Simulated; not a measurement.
# What PBE and CCSD(T) cost for CH7Si2

CH7Si2 has 10 atoms, and is taken here with a charge of −1 and with spin multiplicity 1. A run at the CCSD(T)/def2-TZVPPD level (252 basis functions) finished in 10 min, on 2 threads of an Arm Neoverse V2.

Neighbour distances: Si–C 1.84 to 1.98 Å, Si–H 1.49 to 1.54 Å, C–H 1.10 Å. Single points, computed with an electronic-structure code. Settings: def2-TZVPPD (252 functions). Hardware for each run: 2 threads of an Arm Neoverse V2.
- PBE-D4: 3.6 s; energy −620.97225 hartree
- r²SCAN-D4: 7.5 s; energy −621.25018 hartree
- B3LYP-D4: 4.4 s; energy −621.39997 hartree
- PBE0-D4: 4.9 s; energy −621.03861 hartree, HOMO–LUMO gap 3.74 eV
- ωB97M-V: 18 s; energy −621.24830 hartree
- CCSD(T) (11 frozen orbitals): 10 min; energy −620.34472 hartree, correlation energy −0.53216 hartree

With matching settings and hardware, r²SCAN-D4 took about 2.1 times as long as PBE-D4, ωB97M-V about 5.1 times and CCSD(T) about 180 times.

The CCSD(T) run was launched with `dft run in.yaml --threads 2 --pin off --events-out ev --progress --plain --max-ram 4352MiB`.

Each time is the wall time of a single run on a host shared with other jobs, which makes it rough. The times of the program are those of a development build of December 2026. Unless noted, its times include a search for a lower state from other starts. Results belong to these settings; their convergence is not shown here.
